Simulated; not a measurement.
CH5FSi3: results and run times by method

CH5FSi3 (SMILES C[SiH2][Si]#[Si]F) has 10 atoms, and is taken here as neutral and with spin multiplicity 1. A run at the r²SCAN-D4/def2-SVP level (107 basis functions) needed 2.5 s, on 2 threads of an Arm Neoverse V1. Every run below took under ten seconds.

Neighbour distances include: Si–Si 2.29 to 2.31 Å, Si–F 1.68 Å, Si–C 1.90 Å, Si–H 1.48 Å. Single points, run with an electronic-structure code. Hardware for each run: 2 threads of an Arm Neoverse V1.

Method     Basis                     Energy (hartree)  Wall time  Notes
r²SCAN-D4  def2-SVP (107 functions)  −1008.84580       2.5 s      no search from other starts
HF         STO-3G (42 functions)     −995.07489        0.18 s

No cost ratio is given, since the runs differ in settings.

The r²SCAN-D4/def2-SVP run was launched with:
    dft run input.yaml --threads 2 --pin off --max-ram 4350MiB --events-out events.jsonl --progress --plain --runs-dir runs

Each time is the wall time of a single run on a shared host, where other jobs can slow it. The times of the program are those of a development build of December 2026. Unless noted, its times include a search for a lower state from other starts. The results hold for the settings shown, and need not be converged.
